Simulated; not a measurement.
# C2H2FSe: results and run times by method

C2H2FSe (SMILES FC=C[Se-]) has 6 atoms, and is taken here with a charge of −1 and with spin multiplicity 1. A run at the CCSD(T)/def2-SVPD level (120 basis functions) took 21 s, on 2 threads of an Arm Neoverse V1.

Neighbour distances: C–Se 1.89 Å, C–F 1.38 Å, C–C 1.34 Å, C–H 1.09 to 1.10 Å. Single points, run with an electronic-structure code. Each one ran with 2 threads of an Arm Neoverse V1.

| Method | Basis | Energy (hartree) | Correlation energy (hartree) | HOMO–LUMO gap (eV) | Wall time | Notes |
| --- | --- | --- | --- | --- | --- | --- |
| PBE0 | def2-TZVPD (189 functions) | −2578.43477 | – | 4.07 | 5.4 s | also forces |
| MP2 | def2-TZVPPD (205 functions) | −2577.10681 | −0.85105 | – | 6.3 s | 12 frozen orbitals |
| CCSD(T) | def2-SVPD (120 functions) | −2576.51758 | −0.75979 | – | 21 s | 12 frozen orbitals |

No ratio to PBE0/def2-TZVPD is drawn for MP2/def2-TZVPPD or CCSD(T)/def2-SVPD, since the runs differ in settings.

Another geometry was used too. Neighbour distances: C–Se 1.86 Å, C–F 1.38 Å, C–C 1.32 Å, C–H 1.08 Å. Single point, computed with an electronic-structure code. Settings: def2-SVPD (120 functions); no search from other starts. r²SCAN-D4 took 2.2 s on 2 threads of an Arm Neoverse V1. Result: energy −2578.32313 hartree.

The CCSD(T)/def2-SVPD run was launched with `dft run input.yaml --threads 2 --pin off --max-ram 4350MiB --events-out events.jsonl --progress --plain --runs-dir runs`.

Times are wall-clock times, each measured once on a host shared with other jobs, which makes it rough. The times of the program are those of a development build of December 2026. Unless noted, its times include a search for a lower state from other starts. The results hold for the settings shown, and need not be converged.
